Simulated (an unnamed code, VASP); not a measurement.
# What HSE06 cost for Si31C31

The system is a supercell of composition Si31C31. A run at the HSE06 level (62 atoms, 1×1×1 shifted k mesh) needed 19 s in the unnamed code, on one NVIDIA H100 GPU and 4 threads of an AMD EPYC 7R13 (Zen 3).

Cell: 62 atoms, edges of 8.714 Å, angles of 90°, 10.67 Å³ per atom. Single point with forces, populations, fields on a grid and analysis of states, run with the unnamed code. Settings: plane waves to 420 eV with PAW; a 1×1×1 shifted k mesh; no spin polarisation; symmetry off. HSE06 took 19 s on one NVIDIA H100 GPU and 4 threads of an AMD EPYC 7R13 (Zen 3). Result: largest force 0.143 eV/Å.

At one k point in this cell, the results of HSE06 may be off.

Cell: 62 atoms, edges of 8.714 Å, angles of 90°, 10.67 Å³ per atom. Its atoms' positions may differ from those above. Single point with forces, stress and populations, run with VASP 6.6.1. Settings: plane waves to 520 eV with PAW (C, Si); a 1×1×1 shifted k mesh; spin-polarised; symmetry off; PBEsol. Result: no gap, pressure −0.2 GPa, largest force 0.143 eV/Å.

A busy host probably lengthened the run of PBEsol.

The HSE06 run was launched with `dft run in.yaml --threads 4 --pin off --max-ram 42750MiB --runs-dir r --events-out ev --progress --plain --backend cuda --devices 0, --max-vram 37GiB`.

Each time is the wall time of a single run on a host shared with other jobs, which makes it rough. Other jobs may have used the GPU too. The times of the unnamed code are those of a development build of December 2026. The 1×1×1 mesh is coarse, and a denser one would cost more. Results belong to these settings; their convergence is not shown here.
